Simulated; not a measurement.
# How long does r²SCAN take for CBClF2?

CBClF2 (SMILES FC(F)=BCl) has 5 atoms, and is taken here as neutral and with spin multiplicity 1. A run at the r²SCAN-D4/def2-SVP level (74 basis functions) finished in 0.48 s, on 2 threads of an Intel Xeon 6975P-C (Granite Rapids). Every run below took under ten seconds.

Neighbour distances: B–Cl 1.62 Å, C–F 1.35 Å, B–C 1.40 Å. Single points, computed with an electronic-structure code. Each run used 2 threads of an Intel Xeon 6975P-C (Granite Rapids).
- r²SCAN-D4 (def2-SVP, 74 functions; no search from other starts): 0.48 s; energy −722.27803 hartree, HOMO–LUMO gap 2.07 eV
- HF (STO-3G, 29 functions): 0.08 s; energy −712.35176 hartree

No cost ratio is given, since the runs differ in settings.

The r²SCAN-D4/def2-SVP run was launched with `dft run input.yaml --threads 2 --pin off --max-ram 4350MiB --events-out events.jsonl --progress --plain --runs-dir runs`.

Each time is the wall time of a single run on a host shared with other jobs, which makes it rough. The program was a development build of December 2026, and later builds may differ in speed. Unless noted, its times include a search for a lower state from other starts. Results belong to these settings; their convergence is not shown here.
